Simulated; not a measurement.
# Timings for Si2H3SO: r²SCAN, CCSD(T) and more

Si2H3SO has 7 atoms, and is taken here as neutral and with spin multiplicity 2. A run at the CCSD(T)/def2-SVP level (83 basis functions) finished in 6.6 s, on 2 threads of an Arm Neoverse V1. Every run below took under a minute.

Neighbour distances: Si–S 2.16 to 2.18 Å, Si–Si 2.59 Å, Si–O 1.69 to 1.70 Å, Si–H 1.49 to 1.51 Å. Single points, computed with an electronic-structure code. Settings: unrestricted. Hardware for each run: 2 threads of an Arm Neoverse V1.
- PBE0 (def2-TZVPD, 199 functions; also forces): 10 s; energy −1053.89229 hartree, dipole 0.38 D
- MP2 (def2-TZVPP, 199 functions; 16 frozen orbitals): 5.1 s; energy −1052.79125 hartree, correlation energy −0.61824 hartree
- CCSD(T) (def2-SVP, 83 functions; 16 frozen orbitals): 6.6 s; energy −1052.25037 hartree, correlation energy −0.53192 hartree

No ratio to PBE0/def2-TZVPD is drawn for MP2/def2-TZVPP or CCSD(T)/def2-SVP, since the runs differ in settings.

Another geometry was used too. Neighbour distances: Si–S 2.17 to 2.19 Å, Si–Si 2.65 Å, Si–O 1.64 to 1.68 Å, Si–H 1.44 to 1.46 Å. Single point, computed with an electronic-structure code. Settings: def2-SVP (83 functions); unrestricted; no search from other starts. r²SCAN-D4 took 2.8 s on 2 threads of an Arm Neoverse V1. Result: energy −1053.78848 hartree.

The CCSD(T)/def2-SVP run was launched with `dft run input.yaml --threads 2 --pin off --max-ram 4350MiB --events-out events.jsonl --progress --plain --runs-dir runs`.

Each time is the wall time of a single run on a host shared with other jobs, which makes it rough. The program was a development build of December 2026, and later builds may differ in speed. Unless noted, its times include a search for a lower state from other starts. Results belong to these settings; their convergence is not shown here.
